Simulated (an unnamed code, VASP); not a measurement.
# Timings for Cs3OI: PBE and r²SCAN

The system is a crystal of composition Cs3OI. A run at the r²SCAN level (10 atoms, 4×4×4 k mesh) finished in 25 min in VASP, with 1 MPI rank on an Intel Xeon Platinum 8481C (Sapphire Rapids).

Starting cell: 10 atoms, space group P6_3/mmc, edges of 8.115, 8.115 and 7.207 Å, angles of 90°, 90° and 120°, 41.11 Å³ per atom. Relaxation of cell and atoms, computed with the unnamed code. Settings: plane waves to 420 eV with PAW; a 6×6×4 k mesh; no spin polarisation; PBE. Result: relaxed volume 43.62 Å³/atom, gap 1.59 eV.

Another cell: 10 atoms, space group P6_3/mmc, edges of 8.138, 8.138 and 7.190 Å, angles of 90°, 90° and 60°, 41.24 Å³ per atom. Single point with forces and stress, computed with VASP 6.6.1. Settings: plane waves to 520 eV with PAW (Cs_sv, I, O); a 4×4×4 k mesh; no spin polarisation. r²SCAN took 25 min with 1 MPI rank on an Intel Xeon Platinum 8481C (Sapphire Rapids). Result: gap 2.11 eV, pressure 0.1 GPa, largest force 0.056 eV/Å.

The time of r²SCAN includes a first step with PBE, which took 7.6 min.

Each step of the r²SCAN run was launched with `mpirun -np 1 vasp_std > vasp.out`.

Each time is the wall time of a single run on a host shared with other jobs, which makes it rough. The unnamed code was a development build of December 2026. Gaps are read on the k mesh, which can miss the band edges. Results belong to these settings; their convergence is not shown here.
